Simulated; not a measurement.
# What PBE and HSE06 cost for InSi15C16H

The system is a supercell of composition InSi15C16H with a charge of +1 per cell. A run at the HSE06 level (33 atoms, 1×1×1 shifted k mesh) finished in 37 s, on 8 threads of an Intel Xeon at 2.7 GHz, building on an earlier run. Every run below took under a minute.

Cell: 33 atoms, edges of 6.188, 6.188 and 10.129 Å, angles of 90°, 90° and 120°, 10.18 Å³ per atom. Single points with forces, computed with an electronic-structure code. Settings: a 1×1×1 shifted k mesh; spin-polarised; total moment held. Each one ran with 8 threads of an Intel Xeon at 2.7 GHz.
- PBE (plane waves to 550 eV with PAW (an earlier set)): 7.0 s; gap 0.29 eV, largest force 0.028 eV/Å, net moment 1.00 μB
- r²SCAN (plane waves to 500 eV with PAW (an earlier set)): 11 s; gap 0.49 eV, largest force 0.353 eV/Å, net moment 1.00 μB
- HSE06 (plane waves to 420 eV with PAW (an earlier set); started from an earlier run; also populations, field gradients and analysis of states): 37 s; largest force 0.233 eV/Å

No ratio to PBE is drawn for r²SCAN or HSE06, since the runs differ in settings. At one k point in this cell, the results of HSE06 may be off.

The HSE06 run was launched with `dft run input.yaml --threads 8 --pin off --max-ram 19783MiB --backend cpu --events-out ev --progress --plain --runs-dir out`.

Each time is the wall time of a single run on a host shared with other jobs, which makes it rough. The program was a development build of December 2026, and later builds may differ in speed. With spin, its times can include a search for a lower state. Gaps lie between the cell's highest filled and lowest empty level on the k mesh. The 1×1×1 mesh is coarse, and a denser one would cost more. Results belong to these settings; their convergence is not shown here.
